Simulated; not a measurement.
What HF and r²SCAN cost for C2H3Ga

C2H3Ga has 6 atoms, and is taken here as neutral and with spin multiplicity 1. A run at the r²SCAN-D4/def2-SVP level (75 basis functions) finished in 0.82 s, on 1 thread of an Intel Xeon 6975P-C (Granite Rapids).

Neighbour distances: C–C 1.20 Å, C–H 1.05 to 1.07 Å. No bond of normal length joins C2H2, Ga and H, which come within 1.98 Å. Single points, run with an electronic-structure code. Each run used 1 thread of an Intel Xeon 6975P-C (Granite Rapids).

Method     Basis                    Energy (hartree)  Wall time  Notes
r²SCAN-D4  def2-SVP (75 functions)  −2002.36401       0.82 s     no search from other starts
HF         STO-3G (31 functions)    −1977.16789       0.56 s

No cost ratio is given, since the runs differ in settings.

The r²SCAN-D4/def2-SVP run was launched with:
    dft run input.yaml --threads 1 --pin off --max-ram 2610MiB --events-out events.jsonl --progress --plain --runs-dir runs

Times are wall-clock times, each measured once on a host shared with other jobs, which makes it rough. The times of the program are those of a development build of December 2026. Unless noted, its times include a search for a lower state from other starts. The results hold for the settings shown, and need not be converged.
